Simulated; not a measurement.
How long does B3LYP take for CHInNO?

CHInNO has 5 atoms, and is taken here as neutral and with spin multiplicity 2. A run at the B3LYP/def2-SVP level (73 basis functions) finished in 2.0 s, on 1 thread of an Intel Xeon 6975P-C (Granite Rapids).

Neighbour distances: In–N 2.07 Å, C–O 1.18 Å, C–N 1.21 Å, In–H 1.76 Å. Single points, computed with an electronic-structure code. Settings: def2-SVP (73 functions); unrestricted; core potential. Each run used 1 thread of an Intel Xeon 6975P-C (Granite Rapids).

Method  Energy (hartree)  Wall time
PBE     −358.49937        1.2 s
B3LYP   −358.74322        2.0 s

No cost ratio is given, because of searches for a lower state.

The B3LYP run was launched with:
    dft run molecule.yaml --threads 1 --pin off --max-ram 3480MiB --events-out events.jsonl --progress --plain --runs-dir runs

Each time is the wall time of a single run on a host shared with other jobs, which makes it rough. The times of the program are those of a development build of December 2026. Unless noted, its times include a search for a lower state from other starts. The results hold for the settings shown, and need not be converged.
